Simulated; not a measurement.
# The cost of calculations on BeSe

BeSe has 2 atoms, and is taken here as neutral and with spin multiplicity 5, which need not be its ground state. A run at the CCSDT(Q)/aug-cc-pVDZ level (59 basis functions) finished in 33 s, on 1 thread of an Arm Neoverse V1.

Neighbour distances: Be–Se 2.17 Å. Single points, run with an electronic-structure code. Settings: unrestricted. Hardware for each run: 1 thread of an Arm Neoverse V1.

| Method | Basis | Energy (hartree) | Correlation energy (hartree) | Wall time | Notes |
| --- | --- | --- | --- | --- | --- |
| BLYP | aug-cc-pVDZ (59 functions) | −2416.08273 | – | 9.0 s |  |
| PBE | aug-cc-pVDZ (59 functions) | −2415.66280 | – | 4.7 s |  |
| r²SCAN | aug-cc-pVDZ (59 functions) | −2416.03734 | – | 6.5 s |  |
| HF | aug-cc-pVDZ (59 functions) | −2414.31243 | – | 2.7 s |  |
| B3LYP | aug-cc-pVDZ (59 functions) | −2416.09370 | – | 6.0 s |  |
| PBE0 | aug-cc-pVDZ (59 functions) | −2415.74988 | – | 3.6 s |  |
| ωB97M-V | aug-cc-pVDZ (59 functions) | −2415.90479 | – | 20 s |  |
| B2PLYP | aug-cc-pVDZ (59 functions) | −2415.61244 | – | 5.0 s | 15 frozen orbitals |
| MP2 | STO-3G (23 functions) | −2387.84887 | −0.00499 | 0.45 s | 15 frozen orbitals; also forces |
| RPA@PBE | aug-cc-pVDZ (59 functions) | −2414.49727 | −0.20069 | 6.5 s | 15 frozen orbitals |
| BCCD | aug-cc-pVDZ (59 functions) | −2414.42201 | −0.10958 | 10 s | 15 frozen orbitals |
| CCSD(T) | aug-cc-pVDZ (59 functions) | −2414.42479 | −0.11236 | 10 s | 15 frozen orbitals |
| CCSDT(Q) | aug-cc-pVDZ (59 functions) | −2414.42562 | −0.11318 | 33 s | 15 frozen orbitals |

No ratio to PBE/aug-cc-pVDZ is drawn for the higher levels, because of different settings or searches for a lower state. CCSDT(Q)/aug-cc-pVDZ lies 0.83 millihartree below CCSD(T)/aug-cc-pVDZ.

The CCSDT(Q)/aug-cc-pVDZ run was launched with `dft run in.yaml --threads 1 --pin off --events-out ev --progress --plain --max-ram 2393MiB`.

Times are wall-clock times, each measured once on a host shared with other jobs, which makes it rough. The times of the program are those of a development build of December 2026. Unless noted, its times include a search for a lower state from other starts. The results hold for the settings shown, and need not be converged.
